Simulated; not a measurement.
# MnSi32C31 at 2 levels of theory: results, times and hardware

The system is a supercell of composition MnSi32C31 with a charge of −1 per cell. A run at the HSE06 level (64 atoms, 1×1×1 shifted k mesh) took 2.3 min, on 7 threads of an Arm Neoverse V2. Every run below took under five minutes.

Cell: 64 atoms, edges of 8.714 Å, angles of 90°, 10.34 Å³ per atom. Single point with forces, populations and analysis of states, computed with an electronic-structure code. Settings: plane waves to 420 eV with PAW; a 1×1×1 shifted k mesh; no spin polarisation; symmetry off. HSE06 took 2.3 min on 7 threads of an Arm Neoverse V2. Result: largest force 0.315 eV/Å.

At one k point in this cell, the results of HSE06 may be off.

Starting cell: 64 atoms, edges of 8.714 Å, angles of 90°, 10.34 Å³ per atom. Its atoms' positions may differ from those above. Relaxation of the atoms, run with an electronic-structure code. Further output: populations. Settings: plane waves to 420 eV with PAW; a 1×1×1 shifted k mesh; no spin polarisation; symmetry off. PBEsol took 23 s on 7 threads of an Arm Neoverse V2. Result: gap 0.90 eV.

The HSE06 run was launched with `dft run in.yaml --threads 7 --pin off --max-ram 13300MiB --runs-dir r --events-out ev --progress --plain`.

Times are wall-clock times, each measured once on a shared host, where other jobs can slow it. The program was a development build of December 2026, and later builds may differ in speed. Gaps lie between the cell's highest filled and lowest empty level on the k mesh. The 1×1×1 mesh is coarse, and a denser one would cost more. Results belong to these settings; their convergence is not shown here.
